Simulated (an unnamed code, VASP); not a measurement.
# Timings for Be3GeS4: r²SCAN

The system is a crystal of composition Be3GeS4. A relaxation of cell and atoms at the r²SCAN+rVV10 level (8 atoms, 8×8×8 k mesh) finished in 61 s in the unnamed code, on 4 threads of an Arm Neoverse V1.

Starting cell: 8 atoms, space group R-3m, edges of 11.414 Å, angles of 16.9°, 13.75 Å³ per atom. Relaxation of cell and atoms, computed with the unnamed code. Settings: plane waves to 500 eV with PAW; an 8×8×8 k mesh; no spin polarisation. r²SCAN+rVV10 took 61 s on 4 threads of an Arm Neoverse V1. Result: relaxed volume 14.08 Å³/atom, no gap.

The cell is the same as at the start above. Single point with forces and stress, computed with VASP 6.6.1. Settings: plane waves to 520 eV with PAW (Be, Ge_d, S); a 6×6×6 k mesh; no spin polarisation; PBEsol with 1 MPI rank on an Intel Xeon (Emerald Rapids). Result: no gap, pressure 0.1 GPa, largest force 0.009 eV/Å.

The r²SCAN+rVV10 run was launched with `dft run input.yaml --threads 4 --pin off --max-ram 4608MiB --backend cpu --events-out ev --progress --plain --runs-dir out`.

Times are wall-clock times, each measured once on a shared host, where other jobs can slow it. The times of the unnamed code are those of a development build of December 2026. The results hold for the settings shown, and need not be converged.
